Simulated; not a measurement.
# The cost of calculations on Hf3N3

Hf3N3 has 6 atoms, and is taken here with a charge of +1 and with spin multiplicity 1. A run at the CCSD(T)/def2-SVP level (138 basis functions) finished in 69 s, on 4 threads of an Arm Neoverse V1, building on an earlier run. Every run below took under five minutes.

Neighbour distances: Hf–Hf 2.78 to 2.92 Å, Hf–N 1.91 to 2.19 Å, N–N 1.39 Å. Single points, computed with an electronic-structure code. Settings: no search from other starts; core potential. Each one ran with 4 threads of an Arm Neoverse V1.

| Method | Basis | Energy (hartree) | Correlation energy (hartree) | HOMO–LUMO gap (eV) | Wall time | Notes |
| --- | --- | --- | --- | --- | --- | --- |
| PBE-D4 | def2-TZVP (213 functions) | −308.06590 | – | 0.49 | 3.8 s | started from an earlier run |
| r²SCAN-D4 | def2-TZVP (213 functions) | −308.13279 | – | 0.78 | 8.5 s | started from an earlier run |
| PBE0-D4 | def2-TZVP (213 functions) | −307.92672 | – | 2.06 | 5.5 s |  |
| CCSD(T) | def2-SVP (138 functions) | −306.54557 | −1.25508 | – | 69 s | 3 frozen orbitals; started from an earlier run |

No ratio to PBE-D4/def2-TZVP is drawn for r²SCAN-D4/def2-TZVP, PBE0-D4/def2-TZVP or CCSD(T)/def2-SVP, because of different settings or a start from an earlier run.

The CCSD(T)/def2-SVP run was launched with `dft run in.yaml --threads 4 --pin off --events-out ev --progress --plain --max-ram 8704MiB`.

Times are wall-clock times, each measured once on a host shared with other jobs, which makes it rough. The program was a development build of December 2026, and later builds may differ in speed. The results hold for the settings shown, and need not be converged.
